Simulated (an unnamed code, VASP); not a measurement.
# Timings for ZnS: PBE, HSE06 and more

The system is a crystal of composition ZnS. A relaxation of cell and atoms at the HSE06 level (4 atoms, 6×6×4 k mesh) took 87 s in the unnamed code, on one NVIDIA H100 GPU and 2 threads of an AMD EPYC 7R13 (Zen 3).

Starting cell: 4 atoms, space group P6_3mc, edges of 3.811, 3.811 and 6.234 Å, angles of 90°, 90° and 120°, 19.60 Å³ per atom. Relaxations of cell and atoms, computed with the unnamed code. Settings: no spin polarisation.

| Method | Basis | k mesh | Relaxed volume (Å³/atom) | Gap (eV) | Wall time | Hardware | Notes |
| --- | --- | --- | --- | --- | --- | --- | --- |
| LDA | PAW, 420 eV | 8×8×5 | 18.59 | 2.19 | 23 s | 2 threads, Intel Xeon at 2.5 GHz (Skylake/Cascade Lake) |  |
| PBE | PAW, 420 eV | 8×8×5 | 20.19 | 2.08 | 21 s | 2 threads, Intel Xeon at 2.5 GHz (Skylake/Cascade Lake) |  |
| r²SCAN | PAW, 500 eV | 9×9×4 | 19.59 | 2.78 | 1.9 min | 1 thread, Arm Neoverse V1 | also fields on a grid |
| HF | PAW, 420 eV | 4×4×3 | 21.86 | 9.71 | 2.7 min | 2 threads, Arm Neoverse V1 | also fields on a grid |
| HSE06 | PAW, 420 eV | 6×6×4 | 19.99 | 3.35 | 87 s | 1 × NVIDIA H100 + 2 threads, AMD EPYC 7R13 (Zen 3) | also fields on a grid |
| PBE0 | PAW, 420 eV | 4×4×2 | 19.95 | 4.07 | 80 s | 2 threads, Intel Xeon Platinum 8375C (Ice Lake) |  |

No ratio to PBE is drawn for r²SCAN, HSE06 or PBE0, since the runs differ in hardware and settings.

The cell is the same as at the start above. Single points with forces and stress, run with VASP 6.6.1. Settings: plane waves to 520 eV with PAW (S, Zn); no spin polarisation.

| Method | k mesh | Gap (eV) | Pressure (GPa) | Largest force (eV/Å) | Hardware | Notes |
| --- | --- | --- | --- | --- | --- | --- |
| RPBE-D4 | 8×8×5 | 2.42 | −0.8 | 0.327 | 1 MPI rank, Intel Xeon 6975P-C (Granite Rapids) |  |
| r²SCAN | 8×8×5 | 2.83 | 0.2 | 0.318 | 1 MPI rank, Intel Xeon 6975P-C (Granite Rapids) |  |
| HF | 4×4×3 | 10.39 | 8.9 | 0.383 | 1 MPI rank, Intel Xeon Platinum 8259CL (Cascade Lake) |  |
| PBE0 | 6×6×4 | 4.12 | 1.5 | 0.328 | 4 MPI ranks, AMD EPYC 7R13 (Zen 3) | PRECFOCK = Fast; also bands on a path |

From RPBE-D4 to r²SCAN the gap goes from 2.42 to 2.83 eV.

Each step of the PBE0 (VASP) run was launched with `mpirun -np 4 vasp_std > vasp.out`.

Each time is the wall time of a single run on a shared host, where other jobs can slow it. Other jobs may have used the GPU too. The unnamed code was a development build of December 2026, and later builds may differ in speed. Gaps are read on the k mesh, which can miss the band edges. Results belong to these settings; their convergence is not shown here.
